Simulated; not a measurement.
# What PBE and RPA@PBE cost for GeSe2

GeSe2 has 3 atoms, and is taken here as neutral and with spin multiplicity 3, which need not be its ground state. A run at the RPA@PBE/def2-TZVP level (144 basis functions) took 3.0 s, on 4 threads of an Arm Neoverse V2, building on an earlier run.

Neighbour distances: Se–Se 2.26 Å, Ge–Se 2.54 Å. Single points, run with an electronic-structure code. Settings: unrestricted; no search from other starts. Hardware for each run: 4 threads of an Arm Neoverse V2.

| Method | Basis | Energy (hartree) | Correlation energy (hartree) | Wall time | Notes |
| --- | --- | --- | --- | --- | --- |
| PBE-D4 | def2-TZVP (144 functions) | −6879.10899 | – | 2.0 s | started from an earlier run |
| r²SCAN-D4 | def2-TZVP (144 functions) | −6880.09844 | – | 5.5 s | started from an earlier run |
| HF | 6-31G (81 functions) | −6873.98176 | – | 1.1 s |  |
| PBE0-D4 | def2-TZVP (144 functions) | −6879.30476 | – | 3.7 s | started from an earlier run |
| r²SCAN0-D4 | def2-TZVP (144 functions) | −6880.06173 | – | 7.0 s | started from an earlier run |
| ωB97X-V | def2-TZVP (144 functions) | −6879.47694 | – | 9.0 s | started from an earlier run |
| PBE-QIDH | def2-TZVP (144 functions) | −6878.32657 | – | 5.5 s | 27 frozen orbitals; started from an earlier run |
| MP2 | def2-TZVP (144 functions) | −6875.81294 | −0.73511 | 3.5 s | 27 frozen orbitals; started from an earlier run |
| RPA@PBE | def2-TZVP (144 functions) | −6876.11571 | −1.09874 | 3.0 s | 27 frozen orbitals; started from an earlier run |

No ratio to PBE-D4/def2-TZVP is drawn for the higher levels, because of a start from an earlier run.

The RPA@PBE/def2-TZVP run was launched with `dft run in.yaml --threads 4 --pin off --events-out ev --progress --plain --max-ram 3916MiB`.

Times are wall-clock times, each measured once on a shared host, where other jobs can slow it. The times of the program are those of a development build of December 2026. Results belong to these settings; their convergence is not shown here.
